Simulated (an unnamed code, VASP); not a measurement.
Ca2CuS2O2 at 3 levels of theory: results, times and hardware

The system is a crystal of composition Ca2CuS2O2.

Cell: 7 atoms, space group P4/mmm, edges of 3.862, 3.862 and 7.745 Å, angles of 90°, 16.51 Å³ per atom. Single points with forces, stress and fields on a grid, computed with the unnamed code. Settings: plane waves to 420 eV with PAW; a 7×7×4 k mesh; no spin polarisation.

Method  Gap (eV)  Pressure (GPa)  Largest force (eV/Å)  Wall time  Hardware
PBE     none      0.1             0.168                 2.5 s      4 threads, Intel Xeon 6975P-C (Granite Rapids)
RPBE    none      3.2             0.019                 5.7 s      4 threads, Intel Xeon at 2.5 GHz (Skylake/Cascade Lake)

No cost ratio is given, since the runs differ in hardware and settings.

Another cell: 7 atoms, space group P4/mmm, edges of 3.832, 3.832 and 7.684 Å, angles of 90°, 16.12 Å³ per atom. Single point with forces, stress and populations, run with VASP 6.6.1. Settings: plane waves to 660 eV with PAW (Ca_sv, Cu, O, S); a 6×6×3 k mesh; spin-polarised. r²SCAN result: no gap, pressure 0.3 GPa, largest force 0.105 eV/Å, net moment 0.17 μB.

Each step of the r²SCAN run was launched with:
    mpirun -np 1 vasp_std > vasp.out

Each time is the wall time of a single run on a host shared with other jobs, which makes it rough. The times of the unnamed code are those of a development build of December 2026. The results hold for the settings shown, and need not be converged.
